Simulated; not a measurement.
# The cost of calculations on AlBSiH4O

AlBSiH4O has 8 atoms, and is taken here as neutral and with spin multiplicity 1. A run at the r²SCAN-D4/def2-SVP level (84 basis functions) needed 1.4 s, on 2 threads of an Arm Neoverse V1. Every run below took under ten seconds.

Neighbour distances include: Al–Si 2.48 Å, Si–O 1.88 Å, Al–B 2.13 Å, B–O 1.23 Å. Single points, computed with an electronic-structure code. Each run used 2 threads of an Arm Neoverse V1.

| Method | Basis | Energy (hartree) | Wall time | Notes |
| --- | --- | --- | --- | --- |
| r²SCAN-D4 | def2-SVP (84 functions) | −634.01596 | 1.4 s | no search from other starts |
| HF | STO-3G (32 functions) | −625.13710 | 0.12 s |  |

No ratio is drawn from the two times, since the runs differ in settings.

The r²SCAN-D4/def2-SVP run was launched with `dft run input.yaml --threads 2 --pin off --max-ram 4350MiB --events-out events.jsonl --progress --plain --runs-dir runs`.

Times are wall-clock times, each measured once on a host shared with other jobs, which makes it rough. The times of the program are those of a development build of December 2026. Unless noted, its times include a search for a lower state from other starts. Results belong to these settings; their convergence is not shown here.
